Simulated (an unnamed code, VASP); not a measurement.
Timings for Lu2Mo2C3: r²SCAN

The system is a periodic cell of composition Lu2Mo2C3. A run at the r²SCAN level (28 atoms, 4×4×2 shifted k mesh) took 2.1 h in VASP, with 1 MPI rank on an Intel Xeon.

Cell: 28 atoms, space group C2/m, edges of 6.439, 6.439 and 10.653 Å, angles of 81.6°, 81.6° and 61.5°, 13.66 Å³ per atom. Single point with forces, stress and fields on a grid, run with the unnamed code. Settings: plane waves to 420 eV with PAW; a 4×4×2 shifted k mesh; no spin polarisation; PBEsol. Result: no gap, pressure −0.1 GPa, largest force 0.021 eV/Å.

Another cell: 28 atoms, space group C2/m, edges of 6.495, 6.495 and 10.737 Å, angles of 81.4°, 81.4° and 61.7°, 14.02 Å³ per atom. Single point with forces, stress and fields on a grid, run with VASP 6.6.1. Settings: plane waves to 660 eV with PAW (C, Lu, Mo_sv); a 4×4×2 shifted k mesh; no spin polarisation. r²SCAN took 2.1 h with 1 MPI rank on an Intel Xeon. Result: no gap, pressure 1.0 GPa, largest force 0.066 eV/Å.

The time of r²SCAN includes a first step with PBE, which took 47 min.

Each step of the r²SCAN run was launched with:
    mpirun -np 1 vasp_std > vasp.out

Each time is the wall time of a single run on a shared host, where other jobs can slow it. The results hold for the settings shown, and need not be converged.
